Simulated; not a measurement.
# The cost of calculations on CH3AlS2

CH3AlS2 (SMILES [SH][Al]1[CH2][S]1) has 7 atoms, and is taken here as neutral and with spin multiplicity 1. A run at the CCSD(T)/def2-TZVPP level (199 basis functions) finished in 36 s, on 2 threads of an AMD EPYC 7B13 (Zen 3).

Neighbour distances include: Al–S 2.11 to 2.16 Å, C–S 1.92 Å, Al–C 1.90 Å, S–H 1.35 Å. Single points, computed with an electronic-structure code. Settings: def2-TZVPP (199 functions). Each one ran with 2 threads of an AMD EPYC 7B13 (Zen 3).
- PBE-D4: 2.0 s; energy −1078.29452 hartree
- r²SCAN-D4: 4.2 s; energy −1078.71745 hartree
- B3LYP-D4: 2.7 s; energy −1078.88491 hartree
- PBE0-D4: 2.9 s; energy −1078.38501 hartree, HOMO–LUMO gap 5.73 eV
- ωB97M-V: 8.0 s; energy −1078.74036 hartree
- CCSD(T) (16 frozen orbitals): 36 s; energy −1077.34745 hartree, correlation energy −0.66223 hartree

At the same numerical settings on the same kind of machine, r²SCAN-D4 took about 2.1 times as long as PBE-D4, ωB97M-V about 4.1 times and CCSD(T) about 18 times.

The CCSD(T) run was launched with `dft run in.yaml --threads 2 --pin off --events-out ev --progress --plain --max-ram 4352MiB`.

Each time is the wall time of a single run on a shared host, where other jobs can slow it. The times of the program are those of a development build of December 2026. Unless noted, its times include a search for a lower state from other starts. The results hold for the settings shown, and need not be converged.
